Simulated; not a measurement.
C6H6FNO at 2 levels of theory: results, times and hardware

C6H6FNO (SMILES CC=Cc1ncc(F)o1) has 15 atoms, and is taken here as neutral and with spin multiplicity 1. A run at the r²SCAN-D4/def2-SVP level (156 basis functions) finished in 2.3 s, on 4 threads of an Arm Neoverse V1. Every run below took under ten seconds.

Neighbour distances include: C–F 1.32 Å, C–O 1.34 to 1.36 Å, C–N 1.30 to 1.36 Å, C–C 1.34 to 1.48 Å. Single points, run with an electronic-structure code. Each run used 4 threads of an Arm Neoverse V1.

Method     Basis                     Energy (hartree)  Wall time  Notes
r²SCAN-D4  def2-SVP (156 functions)  −461.44031        2.3 s      no search from other starts
HF         STO-3G (51 functions)     −453.49830        0.24 s

No cost ratio is given, since the runs differ in settings.

The r²SCAN-D4/def2-SVP run was launched with:
    dft run input.yaml --threads 4 --pin off --max-ram 7830MiB --events-out events.jsonl --progress --plain --runs-dir runs

Times are wall-clock times, each measured once on a shared host, where other jobs can slow it. The program was a development build of December 2026, and later builds may differ in speed. Unless noted, its times include a search for a lower state from other starts. The results hold for the settings shown, and need not be converged.
